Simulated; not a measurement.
# The cost of calculations on VNiO3

The system is a periodic cell of composition VNiO3. A run at the r²SCAN level (10 atoms, 8×6×6 k mesh) took 21 min, on 2 threads of an Arm Neoverse N1.

Cell: 10 atoms, space group P1, edges of 5.041, 5.051 and 5.437 Å, angles of 90.4°, 116.8° and 119.6°, 10.26 Å³ per atom. Single points with forces, populations and fields on a grid, computed with an electronic-structure code. Settings: plane waves to 500 eV with PAW; an 8×6×6 k mesh; spin-polarised. Each run used 2 threads of an Arm Neoverse N1.
- PBEsol (started from an earlier run; also DOS): 7.1 min; no gap, largest force 1.359 eV/Å, net moment 2.00 μB
- r²SCAN (also stress and Bader charges): 21 min; gap 0.15 eV, pressure −12.2 GPa, largest force 0.854 eV/Å, net moment 2.00 μB

No cost ratio is given, since the runs differ in settings. r²SCAN gives a gap of 0.15 eV where PBEsol gives none. The forces show that the atoms are well away from equilibrium.

The r²SCAN run was launched with `dft run input.yaml --threads 2 --pin off --max-ram 4096MiB --backend cpu --events-out ev --progress --plain --runs-dir out`.

Each time is the wall time of a single run on a host shared with other jobs, which makes it rough. The program was a development build of December 2026, and later builds may differ in speed. With spin, its times can include a search for a lower state. Gaps are read on the k mesh, which can miss the band edges. Results belong to these settings; their convergence is not shown here.
